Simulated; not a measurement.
# What PBE and CCSD(T) cost for CH10BNSi2

CH10BNSi2 has 15 atoms, and is taken here with a charge of +1 and with spin multiplicity 2. A run at the CCSD(T)/def2-TZVPP level (317 basis functions) needed 75 s, on one NVIDIA H100 GPU and 2 threads of an AMD EPYC 7R13 (Zen 3). Every run below took under five minutes.

Neighbour distances include: Si–N 1.75 Å, B–N 1.42 Å, B–C 1.56 Å, Si–H 1.48 to 1.49 Å. Single points, run with an electronic-structure code. Settings: unrestricted. Each one ran with one NVIDIA H100 GPU and 2 threads of an AMD EPYC 7R13 (Zen 3).

| Method | Basis | Energy (hartree) | Correlation energy (hartree) | Wall time | Notes |
| --- | --- | --- | --- | --- | --- |
| PBE-D4 | def2-TZVPP (317 functions) | −702.01179 | – | 24 s |  |
| r²SCAN-D4 | def2-TZVPP (317 functions) | −702.35723 | – | 31 s |  |
| B3LYP-D4 | def2-TZVPP (317 functions) | −702.55791 | – | 16 s |  |
| PBE0-D4 | def2-TZVPP (317 functions) | −702.08487 | – | 17 s |  |
| ωB97M-V | def2-TZVPP (317 functions) | −702.35266 | – | 29 s |  |
| B2PLYP | def2-TZVPP (317 functions) | −702.11678 | – | 27 s | 13 frozen orbitals |
| MP2 | def2-QZVPP (611 functions) | −701.26518 | −0.73431 | 30 s | 13 frozen orbitals |
| CCSD(T) | def2-TZVPP (317 functions) | −701.30536 | −0.79945 | 75 s | 13 frozen orbitals |

No ratio to PBE-D4/def2-TZVPP is drawn for the higher levels, because of different settings or searches for a lower state.

The CCSD(T)/def2-TZVPP run was launched with `dft run in.yaml --threads 2 --pin off --events-out ev --progress --plain --max-ram 32768MiB --backend cuda --devices 0, --max-vram 18GiB`.

Times are wall-clock times, each measured once on a host shared with other jobs, which makes it rough. Other jobs may have used the GPU too. The program was a development build of December 2026, and later builds may differ in speed. Unless noted, its times include a search for a lower state from other starts. The results hold for the settings shown, and need not be converged.
